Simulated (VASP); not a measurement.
CeFe3: results and run times by method

The system is a crystal of composition CeFe3. A run at the r²SCAN level (4 atoms, 8×8×8 k mesh) finished in 18 min in VASP, with 1 MPI rank on an Intel Xeon Platinum 8259CL (Cascade Lake).

Cell: 4 atoms, space group Pm-3m, edges of 3.907 Å, angles of 90°, 14.91 Å³ per atom. Single points with populations, run with VASP 6.6.1. Settings: an 8×8×8 k mesh; spin-polarised.

Method  Basis                 Gap (eV)  Pressure (GPa)  Net moment (μB)  Wall time  Hardware                                               Notes
PBEsol  PAW (Ce, Fe), 600 eV  none      −7.3            5.37             6.9 min    1 MPI rank, AMD EPYC 7R13 (Zen 3)                      also fields on a grid
r²SCAN  PAW (Ce, Fe), 800 eV  none      2.1             5.46             18 min     1 MPI rank, Intel Xeon Platinum 8259CL (Cascade Lake)

No cost ratio is given, since the runs differ in hardware and settings. The time of r²SCAN includes a first step with PBE, which took 9.9 min. A busy host probably lengthened the run of PBEsol.

Each step of the r²SCAN run was launched with:
    mpirun -np 1 vasp_std > vasp.out

Times are wall-clock times, each measured once on a shared host, where other jobs can slow it. Some runs may not have reached the lowest state. Results belong to these settings; their convergence is not shown here.
